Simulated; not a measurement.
AlSiH2ClF: results and run times by method

AlSiH2ClF has 6 atoms, and is taken here with a charge of +1 and with spin multiplicity 1. A run at the r²SCAN-D4/def2-SVP level (78 basis functions) finished in 2.6 s, on 1 thread of an Arm Neoverse V2. Every run below took under ten seconds.

Neighbour distances: Al–Cl 2.01 Å, Al–Si 2.44 Å, Si–F 1.59 Å. No bond of normal length joins AlSiClF, H and H, which come within 0.93 Å. Single points, computed with an electronic-structure code. Each one ran with 1 thread of an Arm Neoverse V2.

Method     Basis                    Energy (hartree)  HOMO–LUMO gap (eV)  Wall time  Notes
r²SCAN-D4  def2-SVP (78 functions)  −1092.37229       1.73                2.6 s      no search from other starts
HF         STO-3G (34 functions)    −1078.19832       –                   0.42 s

No ratio is drawn from the two times, since the runs differ in settings.

The r²SCAN-D4/def2-SVP run was launched with:
    dft run input.yaml --threads 1 --pin off --max-ram 2610MiB --events-out events.jsonl --progress --plain --runs-dir runs

Each time is the wall time of a single run on a shared host, where other jobs can slow it. The times of the program are those of a development build of December 2026. Unless noted, its times include a search for a lower state from other starts. Results belong to these settings; their convergence is not shown here.
